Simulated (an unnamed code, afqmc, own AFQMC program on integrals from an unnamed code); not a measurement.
The cost of calculations on TiClF2

TiClF2 has 4 atoms, and is taken here as neutral and with spin multiplicity 4, which need not be its ground state.

Neighbour distances: Ti–Cl 2.50 Å, Ti–F 1.78 to 1.91 Å. Single points, run with the unnamed code. Settings: unrestricted.

Method   Basis                       Energy (hartree)  Correlation energy (hartree)  Wall time  Hardware                                           Notes
PBE      def2-TZVP (144 functions)   −1508.91766       –                             22 s       1 thread, AMD EPYC 7R13 (Zen 3)
r²SCAN   def2-TZVP (144 functions)   −1509.37336       –                             41 s       1 thread, AMD EPYC 7R13 (Zen 3)
B3LYP    def2-TZVP (144 functions)   −1509.54461       –                             30 s       1 thread, AMD EPYC 7R13 (Zen 3)
PBE0     def2-TZVP (144 functions)   −1508.96509       –                             31 s       1 thread, AMD EPYC 7R13 (Zen 3)
ωB97M-V  def2-TZVP (144 functions)   −1509.37767       –                             1.8 min    1 thread, AMD EPYC 7R13 (Zen 3)
B2PLYP   def2-TZVP (144 functions)   −1509.02243       –                             37 s       1 thread, AMD EPYC 7R13 (Zen 3)                    16 frozen orbitals
CCSD(T)  def2-TZVPP (168 functions)  −1507.80972       −0.80732                      29 s       1 × NVIDIA H100 + 1 thread, AMD EPYC 7R13 (Zen 3)  16 frozen orbitals
CCSD(T)  def2-QZVPP (277 functions)  −1507.91928       −0.87894                      80 s       1 × NVIDIA H100 + 1 thread, AMD EPYC 7R13 (Zen 3)  16 frozen orbitals

No ratio to PBE/def2-TZVP is drawn for the higher levels, because of different hardware or settings or searches for a lower state.

The geometry is the same as above. Single point, run with afqmc (an in-house AFQMC program). Settings: def2-TZVP (144 functions); unrestricted; 25 correlated electrons; integrals made beforehand. AFQMC/CISD (phaseless, with the CISD trial state; statistical error 0.77 millihartree) result: energy −1507.79434 hartree.

Neighbour distances at the start: Ti–Cl 2.34 Å, Ti–F 1.88 to 1.89 Å. Geometry optimisation, computed with the unnamed code. Settings: def2-SVP (77 functions); unrestricted. PBE0 took 45 s on one NVIDIA H100 GPU and 1 thread of an AMD EPYC 7R13 (Zen 3). Result: energy −1508.44520 hartree, dipole 1.43 D.

The AFQMC/CISD/def2-TZVP run was launched with:
    afqmc ham --method phaseless --trial cisd --walkers 500 --populations 10 --least-time 60 --time-step 0.005 --steps-per-block 50 --equilibration-blocks 40 --max-blocks 4000 --target-error 0.0003 --factor-cut 1e-05 --start spin_pure --seed 8234 --release-times 0.24,0.48,0.8,1.2 --release-step 0.04 --release-every 5 --taylor-order 6

Times are wall-clock times, each measured once on a host shared with other jobs, which makes it rough. Other jobs may have used the GPU too. The unnamed code was a development build of December 2026, and later builds may differ in speed. Unless noted, its times include a search for a lower state from other starts. The results hold for the settings shown, and need not be converged.
